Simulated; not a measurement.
What r²SCAN and CCSD(T) cost for LiSbHOCl

LiSbHOCl has 5 atoms, and is taken here as neutral and with spin multiplicity 1. A run at the CCSD(T)/def2-TZVPP level (156 basis functions) took 87 s, on 2 threads of an Intel Xeon at 2.5 GHz (Skylake/Cascade Lake). Every run below took under five minutes.

Neighbour distances include: Sb–Cl 2.57 Å, Sb–O 2.11 Å, Li–Sb 2.71 Å, Li–Cl 2.28 Å. Single points, computed with an electronic-structure code. Settings: core potential. Each one ran with 2 threads of an Intel Xeon at 2.5 GHz (Skylake/Cascade Lake).

Method   Basis                       Energy (hartree)  Correlation energy (hartree)  HOMO–LUMO gap (eV)  Dipole (D)  Wall time  Notes
PBE0     def2-TZVPD (168 functions)  −783.70304        –                             2.93                3.78        9.3 s      also forces
CCSD(T)  def2-TZVPP (156 functions)  −782.65575        −0.85498                      –                   –           87 s       10 frozen orbitals

No ratio is drawn from the two times, since the runs differ in settings.

Another geometry was used too. Neighbour distances include: Sb–Cl 2.53 Å, Sb–O 2.29 Å, Li–Sb 3.05 Å, Li–Cl 2.16 Å. Single point, computed with an electronic-structure code. Settings: def2-SVP (72 functions); no search from other starts; core potential. r²SCAN-D4 took 7.9 s on 2 threads of an Intel Xeon at 2.5 GHz (Skylake/Cascade Lake). Result: energy −783.69263 hartree.

A busy host probably lengthened the run of r²SCAN-D4.

The CCSD(T)/def2-TZVPP run was launched with:
    dft run input.yaml --threads 2 --pin off --max-ram 4350MiB --events-out events.jsonl --progress --plain --runs-dir runs

Times are wall-clock times, each measured once on a shared host, where other jobs can slow it. The program was a development build of December 2026, and later builds may differ in speed. Unless noted, its times include a search for a lower state from other starts. The results hold for the settings shown, and need not be converged.
